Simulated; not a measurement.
# C2H6CuO2: results and run times by method

C2H6CuO2 has 11 atoms, and is taken here with a charge of −1 and with spin multiplicity 1. A run at the CCSD(T)/def2-SVPD level (168 basis functions) finished in 58 s, on 4 threads of an Arm Neoverse V1, building on an earlier run. Every run below took under a minute.

Neighbour distances: Cu–O 1.85 Å, C–O 1.38 Å, C–H 1.13 Å. Single points, computed with an electronic-structure code. Settings: no search from other starts. Each run used 4 threads of an Arm Neoverse V1.

| Method | Basis | Energy (hartree) | Correlation energy (hartree) | HOMO–LUMO gap (eV) | Wall time | Notes |
| --- | --- | --- | --- | --- | --- | --- |
| PBE-D4 | def2-TZVPD (256 functions) | −1870.45397 | – | 2.69 | 3.8 s | started from an earlier run; also forces |
| r²SCAN-D4 | def2-TZVPD (256 functions) | −1870.81838 | – | 3.33 | 6.0 s | started from an earlier run |
| HF | 6-31G (75 functions) | −1867.50040 | – | 10.38 | 0.45 s |  |
| HSE06-D4 | def2-TZVPD (256 functions) | −1870.43115 | – | 3.95 | 5.5 s | started from an earlier run |
| LC-ωPBE | def2-TZVPD (256 functions) | −1870.60542 | – | 8.69 | 4.1 s | started from an earlier run |
| PBE0-D4 | def2-TZVPD (256 functions) | −1870.44644 | – | 4.68 | 4.9 s | started from an earlier run |
| MP2 | def2-TZVPD (256 functions) | −1869.29790 | −1.31201 | – | 6.0 s | 13 frozen orbitals; started from an earlier run |
| RPA@PBE | def2-TZVPD (256 functions) | −1869.79294 | −1.90417 | – | 8.5 s | 13 frozen orbitals; started from an earlier run |
| CCSD(T) | def2-SVPD (168 functions) | −1868.60889 | −1.09894 | – | 58 s | 13 frozen orbitals; started from an earlier run |

No ratio to PBE-D4/def2-TZVPD is drawn for the higher levels, since the runs differ in settings. The highest filled level lies above zero in at least one run, where the extra charge is then held only by the finite basis.

The CCSD(T)/def2-SVPD run was launched with `dft run in.yaml --threads 4 --pin off --events-out ev --progress --plain --max-ram 4787MiB`.

Each time is the wall time of a single run on a host shared with other jobs, which makes it rough. The times of the program are those of a development build of December 2026. The results hold for the settings shown, and need not be converged.
